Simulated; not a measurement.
# How long does r²SCAN take for C2H6OSi?

C2H6OSi (SMILES C=C(O)[SiH3]) has 10 atoms, and is taken here as neutral and with spin multiplicity 3, which need not be its ground state. A run at the r²SCAN-D4/def2-SVP level (90 basis functions) finished in 2.1 s, on 2 threads of an Intel Xeon Platinum 8375C (Ice Lake). Every run below took under a minute.

Neighbour distances include: Si–C 1.89 Å, C–O 1.37 Å, C–C 1.33 Å, Si–H 1.46 Å. Single point, computed with an electronic-structure code. Settings: def2-SVP (90 functions); unrestricted; no search from other starts. r²SCAN-D4 took 2.1 s on 2 threads of an Intel Xeon Platinum 8375C (Ice Lake). Result: energy −444.03184 hartree.

Another geometry was used too. Neighbour distances include: Si–C 1.87 Å, C–O 1.37 Å, C–C 1.33 Å, Si–H 1.48 to 1.49 Å. Single point, computed with an electronic-structure code. Settings: def2-mTZVP (102 functions); unrestricted. revPBE took 25 s on 2 threads of an Arm Neoverse V2. Result: energy −444.29464 hartree.

The r²SCAN-D4/def2-SVP run was launched with `dft run input.yaml --threads 2 --pin off --max-ram 5220MiB --events-out events.jsonl --progress --plain --runs-dir runs`.

Each time is the wall time of a single run on a host shared with other jobs, which makes it rough. The program was a development build of December 2026, and later builds may differ in speed. Unless noted, its times include a search for a lower state from other starts. Results belong to these settings; their convergence is not shown here.
